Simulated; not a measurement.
# Timings for C2HN: r²SCAN, CCSD(T) and more

C2HN (SMILES [C]#C[NH-]) has 4 atoms, and is taken here with a charge of −1 and with spin multiplicity 2. A run at the CCSD(T)/def2-SVPD level (68 basis functions) finished in 5.1 s, on 1 thread of an Intel Xeon Platinum 8488C (Sapphire Rapids).

Neighbour distances: C–N 1.29 Å, C–C 1.29 Å, N–H 1.03 Å. Single points, run with an electronic-structure code. Settings: unrestricted. Each run used 1 thread of an Intel Xeon Platinum 8488C (Sapphire Rapids).

| Method | Basis | Energy (hartree) | Correlation energy (hartree) | Wall time | Notes |
| --- | --- | --- | --- | --- | --- |
| PBE0 | def2-TZVPD (120 functions) | −131.34047 | – | 4.2 s | also forces |
| MP2 | def2-TZVPPD (128 functions) | −131.17629 | −0.47923 | 4.2 s | 3 frozen orbitals |
| CCSD(T) | def2-SVPD (68 functions) | −130.99798 | −0.45145 | 5.1 s | 3 frozen orbitals |

No ratio to PBE0/def2-TZVPD is drawn for MP2/def2-TZVPPD or CCSD(T)/def2-SVPD, since the runs differ in settings.

Another geometry was used too. Neighbour distances: C–N 1.31 Å, C–C 1.27 Å, N–H 1.04 Å. Single point, computed with an electronic-structure code. Settings: def2-SVPD (68 functions); unrestricted; no search from other starts. r²SCAN-D4 took 1.3 s on 1 thread of an Intel Xeon Platinum 8488C (Sapphire Rapids). Result: energy −131.27741 hartree.

The CCSD(T)/def2-SVPD run was launched with `dft run input.yaml --threads 1 --pin off --max-ram 2610MiB --events-out events.jsonl --progress --plain --runs-dir runs`.

Each time is the wall time of a single run on a shared host, where other jobs can slow it. The program was a development build of December 2026, and later builds may differ in speed. Unless noted, its times include a search for a lower state from other starts. The results hold for the settings shown, and need not be converged.
